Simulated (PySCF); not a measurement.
How long does TPSSh take for CHLrN?

CHLrN has 4 atoms, and is taken here with a charge of +3 and with spin multiplicity 1. A run at the TPSSh level (120 basis functions) took 13 s in PySCF, on 2 threads of an Intel Xeon Platinum 8259CL (Cascade Lake), building on an earlier run. Every run below took under a minute.

Neighbour distances: Lr–N 2.15 Å, C–N 1.17 Å, C–H 1.12 Å. Single points with forces, run with PySCF 2.14.0. Settings: Lr Stuttgart RSC 1997 with ECP60, N def2-SVP, C def2-SVP, H def2-SVP (120 functions); density fitting; started from an earlier run. Each one ran with 2 threads of an Intel Xeon Platinum 8259CL (Cascade Lake).

Method  Energy (hartree)  HOMO–LUMO gap (eV)  Wall time
BP86    −1101.40884       4.75                15 s
TPSSh   −1100.59620       5.63                13 s

No ratio is drawn from the two times, because of a start from an earlier run.

The TPSSh run was launched with:
    OMP_NUM_THREADS=2 python run.py

Each time is the wall time of a single run on a shared host, where other jobs can slow it. Results belong to these settings; their convergence is not shown here.
